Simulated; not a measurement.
Y2Pb30Te32 at 2 levels of theory: results, times and hardware

The system is a supercell of composition Y2Pb30Te32. A run at the r²SCAN level (64 atoms, 1×1×1 shifted k mesh) finished in 12 s, on one NVIDIA H100 GPU and 4 threads of an AMD EPYC 7R13 (Zen 3). Every run below took under a minute.

Cell: 64 atoms, edges of 12.880 Å, angles of 90°, 33.39 Å³ per atom. Single point with forces, populations and analysis of states, run with an electronic-structure code. Settings: plane waves to 500 eV with PAW; a 1×1×1 shifted k mesh; no spin polarisation; symmetry off. r²SCAN took 12 s on one NVIDIA H100 GPU and 4 threads of an AMD EPYC 7R13 (Zen 3). Result: gap 0.12 eV, largest force 0.027 eV/Å.

Starting cell: 64 atoms, edges of 12.880 Å, angles of 90°, 33.39 Å³ per atom. Its atoms' positions may differ from those above. Relaxation of the atoms, run with an electronic-structure code. Further output: populations and fields on a grid. Settings: plane waves to 420 eV with PAW; a 1×1×1 shifted k mesh; no spin polarisation; symmetry off. PBEsol took 12 s on one NVIDIA H100 GPU and 4 threads of an AMD EPYC 7R13 (Zen 3). Result: gap 0.14 eV.

The r²SCAN run was launched with:
    dft run in.yaml --threads 4 --pin off --max-ram 42750MiB --runs-dir r --events-out ev --progress --plain --backend cuda --devices 0, --max-vram 37GiB

Times are wall-clock times, each measured once on a host shared with other jobs, which makes it rough. Other jobs may have used the GPU too. The program was a development build of December 2026, and later builds may differ in speed. Gaps lie between the cell's highest filled and lowest empty level on the k mesh. The results hold for the settings shown, and need not be converged.
